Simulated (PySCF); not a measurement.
# How long does ωB97X take for C6H5O?

C6H5O (SMILES O=C1C=CC=C[CH+]1) has 12 atoms, and is taken here with a charge of +1 and with spin multiplicity 1. A run at the ωB97X-D3(BJ)/ma-def2-TZVP level (275 basis functions) needed 17 s in PySCF, on 1 thread of an Arm Neoverse V1. Every run below took under a minute.

Neighbour distances: C–O 1.21 Å, C–C 1.36 to 1.49 Å, C–H 1.09 to 1.10 Å. TDDFT calculation with polarisability, run with PySCF 2.14.0 (with in-house routines). Settings: def2-SVPD (183 functions); density fitting. CAM-B3LYP (6 singlets) took 19 s on 1 thread of an Arm Neoverse V1. Result: lowest singlet excitation 1.50 eV, HOMO–LUMO gap 5.69 eV.

The geometry is the same as above. Single point, run with PySCF 2.14.0 (with in-house routines). Settings: ma-def2-TZVP (275 functions); density fitting. ωB97X-D3(BJ) took 17 s on 1 thread of an Arm Neoverse V1. Result: energy −306.74049 hartree, HOMO–LUMO gap 7.70 eV.

Each time is the wall time of a single run on a shared host, where other jobs can slow it. Results belong to these settings; their convergence is not shown here.
